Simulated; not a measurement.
# The cost of calculations on C3H3F3OS

C3H3F3OS (SMILES COC(=S)C(F)(F)F) has 11 atoms, and is taken here as neutral and with spin multiplicity 1. A run at the CCSD(T)/def2-SVP level (131 basis functions) took 30 s, on 4 threads of an Arm Neoverse V1. Every run below took under a minute.

Neighbour distances include: C–S 1.63 Å, C–F 1.33 to 1.34 Å, C–O 1.32 to 1.43 Å, C–C 1.54 Å. Single points, run with an electronic-structure code. Each one ran with 4 threads of an Arm Neoverse V1.

| Method | Basis | Energy (hartree) | Correlation energy (hartree) | Wall time | Notes |
| --- | --- | --- | --- | --- | --- |
| MP2 | def2-TZVPP (301 functions) | −887.89124 | −1.63100 | 9.3 s | 12 frozen orbitals |
| CCSD(T) | def2-SVP (131 functions) | −886.86098 | −1.33495 | 30 s | 12 frozen orbitals |

No ratio is drawn from the two times, since the runs differ in settings.

Another geometry was used too. Neighbour distances include: C–S 1.62 Å, C–F 1.33 to 1.34 Å, C–O 1.32 to 1.42 Å, C–C 1.53 Å. Single point, computed with an electronic-structure code. Settings: def2-SVP (131 functions); no search from other starts. r²SCAN-D4 took 1.8 s on 4 threads of an Arm Neoverse V1. Result: energy −888.30791 hartree.

The CCSD(T)/def2-SVP run was launched with `dft run input.yaml --threads 4 --pin off --max-ram 7830MiB --events-out events.jsonl --progress --plain --runs-dir runs`.

Times are wall-clock times, each measured once on a host shared with other jobs, which makes it rough. The times of the program are those of a development build of December 2026. Unless noted, its times include a search for a lower state from other starts. Results belong to these settings; their convergence is not shown here.
